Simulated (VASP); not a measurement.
How long does r²SCAN take for Pt15CdS16?

The system is a supercell of composition Pt15CdS16. A run at the r²SCAN level (32 atoms, 3×3×3 k mesh) finished in 23 min in VASP, with 4 MPI ranks on an Intel Xeon Platinum 8375C (Ice Lake).

Cell: 32 atoms, edges of 9.243, 9.243 and 9.125 Å, angles of 60.4°, 60.4° and 59.2°, 17.22 Å³ per atom. Single points with forces and stress, computed with VASP 6.6.1. Settings: a 3×3×3 k mesh; no spin polarisation.

Method  Basis                    Gap (eV)  Pressure (GPa)  Largest force (eV/Å)  Wall time  Hardware                                           Notes
PBE     PAW (Cd, Pt, S), 400 eV  none      4.1             0.061                 13 min     1 MPI rank, Intel Xeon (Emerald Rapids)
r²SCAN  PAW (Cd, Pt, S), 440 eV  0.12      1.9             0.072                 23 min     4 MPI ranks, Intel Xeon Platinum 8375C (Ice Lake)  also field gradients

No ratio is drawn from the two times, since the runs differ in hardware and settings. The time of r²SCAN includes a first step with PBE, which took 6.3 min.

Each step of the r²SCAN run was launched with:
    mpirun -np 4 vasp_std > vasp.out

Times are wall-clock times, each measured once on a host shared with other jobs, which makes it rough. Gaps lie between the cell's highest filled and lowest empty level on the k mesh. The results hold for the settings shown, and need not be converged.
